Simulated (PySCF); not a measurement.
# C2H3Cl2O: results and run times by method

C2H3Cl2O (SMILES [O-]CC(Cl)Cl) has 8 atoms, and is taken here with a charge of −1 and with spin multiplicity 1. A run at the M06-2X/ma-def2-TZVP level (205 basis functions) finished in 57 s in PySCF, on 1 thread of an Intel Xeon at 2.5 GHz. Every run below took under a minute.

Neighbour distances: C–Cl 1.80 to 1.84 Å, C–O 1.29 Å, C–C 1.55 Å, C–H 1.10 to 1.16 Å. Single points, computed with PySCF 2.14.0 (with in-house routines). Settings: density fitting. Each run used 1 thread of an Intel Xeon at 2.5 GHz.

| Method | Basis | Energy (hartree) | HOMO–LUMO gap (eV) | Wall time | Notes |
| --- | --- | --- | --- | --- | --- |
| M06-2X | ma-def2-TZVP (205 functions) | −1073.64513 | 5.57 | 57 s |  |
| ωB97X-D3(BJ) | def2-SVP (93 functions) | −1073.33820 | 10.14 | 9.1 s | continuum solvent, toluene |

No cost ratio is given, since the runs differ in settings.

Each time is the wall time of a single run on a host shared with other jobs, which makes it rough. The results hold for the settings shown, and need not be converged.
